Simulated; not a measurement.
What r²SCAN and CCSD(T) cost for CH4F2NSi

CH4F2NSi (SMILES [NH2+]=C[SiH](F)F) has 9 atoms, and is taken here with a charge of +1 and with spin multiplicity 1. A run at the CCSD(T)/def2-SVP level (94 basis functions) took 9.0 s, on 1 thread of an Intel Xeon Platinum 8488C (Sapphire Rapids). Every run below took under a minute.

Neighbour distances include: Si–F 1.59 to 1.61 Å, Si–C 1.94 Å, C–N 1.28 Å, Si–H 1.46 Å. Single points, run with an electronic-structure code. Hardware for each run: 1 thread of an Intel Xeon Platinum 8488C (Sapphire Rapids).

Method   Basis                       Energy (hartree)  Correlation energy (hartree)  HOMO–LUMO gap (eV)  Wall time  Notes
PBE0     def2-TZVPD (233 functions)  −584.00516        –                             7.05                9.9 s      also forces
MP2      def2-TZVPP (222 functions)  −583.44348        −0.96145                      –                   6.9 s      9 frozen orbitals
CCSD(T)  def2-SVP (94 functions)     −582.80084        −0.80091                      –                   9.0 s      9 frozen orbitals

No ratio to PBE0/def2-TZVPD is drawn for MP2/def2-TZVPP or CCSD(T)/def2-SVP, since the runs differ in settings.

Another geometry was used too. Neighbour distances include: Si–F 1.58 to 1.59 Å, Si–C 1.96 Å, C–N 1.27 Å, Si–H 1.43 Å. Single point, computed with an electronic-structure code. Settings: def2-SVP (94 functions); no search from other starts. r²SCAN-D4 took 1.7 s on 1 thread of an Intel Xeon Platinum 8488C (Sapphire Rapids). Result: energy −583.79007 hartree, HOMO–LUMO gap 5.09 eV.

The CCSD(T)/def2-SVP run was launched with:
    dft run input.yaml --threads 1 --pin off --max-ram 2610MiB --events-out events.jsonl --progress --plain --runs-dir runs

Each time is the wall time of a single run on a host shared with other jobs, which makes it rough. The times of the program are those of a development build of December 2026. Unless noted, its times include a search for a lower state from other starts. The results hold for the settings shown, and need not be converged.
